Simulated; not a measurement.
# Si2N2H4F2 at 2 levels of theory: results, times and hardware

Si2N2H4F2 has 10 atoms, and is taken here with a charge of −1 and with spin multiplicity 2. A run at the PBE0/def2-SVPD level (166 basis functions) took 17 s, on 2 threads of an Intel Xeon at 2.5 GHz (Skylake/Cascade Lake). Every run below took under a minute.

Neighbour distances include: Si–Si 2.51 Å, Si–F 1.62 Å, Si–N 1.73 Å, Si–H 1.48 Å. Single point, run with an electronic-structure code. Settings: def2-SVPD (166 functions); unrestricted; no search from other starts. PBE0 took 17 s on 2 threads of an Intel Xeon at 2.5 GHz (Skylake/Cascade Lake). Result: energy −889.80393 hartree.

Another geometry was used too. Neighbour distances include: Si–Si 2.39 Å, Si–F 1.53 Å, Si–N 1.65 Å, Si–H 1.42 Å. The geometry need not be a minimum. Single point with forces, computed with an electronic-structure code. Settings: aug-cc-pVDZ (182 functions); unrestricted; no search from other starts. B97 took 33 s on 4 threads of an Intel Xeon Platinum 8581C (Emerald Rapids). Result: energy −890.57349 hartree.

The PBE0/def2-SVPD run was launched with `dft run input.yaml --threads 2 --pin off --max-ram 4350MiB --events-out events.jsonl --progress --plain --runs-dir runs`.

Times are wall-clock times, each measured once on a shared host, where other jobs can slow it. The times of the program are those of a development build of December 2026. Results belong to these settings; their convergence is not shown here.
